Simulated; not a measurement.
The cost of calculations on Zr2Si2

Zr2Si2 has 4 atoms, and is taken here as neutral and with spin multiplicity 5, which need not be its ground state. A run at the RPA@PBE/def2-TZVP level (154 basis functions) finished in 11 s, on 2 threads of an Arm Neoverse V1, building on an earlier run. Every run below took under five minutes.

Neighbour distances: Zr–Zr 2.59 Å, Zr–Si 2.60 Å, Si–Si 2.47 Å. Single points, computed with an electronic-structure code. Settings: unrestricted; no search from other starts; started from an earlier run. Each one ran with 2 threads of an Arm Neoverse V1.

Method        Basis                      Energy (hartree)  Correlation energy (hartree)  Wall time  Notes
LDA           def2-TZVP (154 functions)  −670.48756        –                             3.2 s      core potential
PBE-D4        def2-TZVP (154 functions)  −672.74258        –                             7.0 s      core potential
B97M-V        def2-TZVP (154 functions)  −672.85050        –                             28 s       core potential
r²SCAN-D4     def2-TZVP (154 functions)  −672.97837        –                             19 s       core potential
HF            STO-3G (72 functions)      −7577.48301       –                             6.5 s
CAM-B3LYP-D4  def2-TZVP (154 functions)  −672.84835        –                             26 s       core potential
PBE0-D4       def2-TZVP (154 functions)  −672.71911        –                             11 s       core potential
ωB97M-V       def2-TZVP (154 functions)  −672.73097        –                             1.9 min    core potential
PBE-QIDH      def2-TZVP (154 functions)  −672.38717        –                             22 s       10 frozen orbitals; core potential
RPA@PBE       def2-TZVP (154 functions)  −671.94573        −1.25458                      11 s       10 frozen orbitals; core potential

No ratio to PBE-D4/def2-TZVP is drawn for the higher levels, because of a start from an earlier run.

The RPA@PBE/def2-TZVP run was launched with:
    dft run in.yaml --threads 2 --pin off --events-out ev --progress --plain --max-ram 4352MiB

Each time is the wall time of a single run on a shared host, where other jobs can slow it. The times of the program are those of a development build of December 2026. The results hold for the settings shown, and need not be converged.
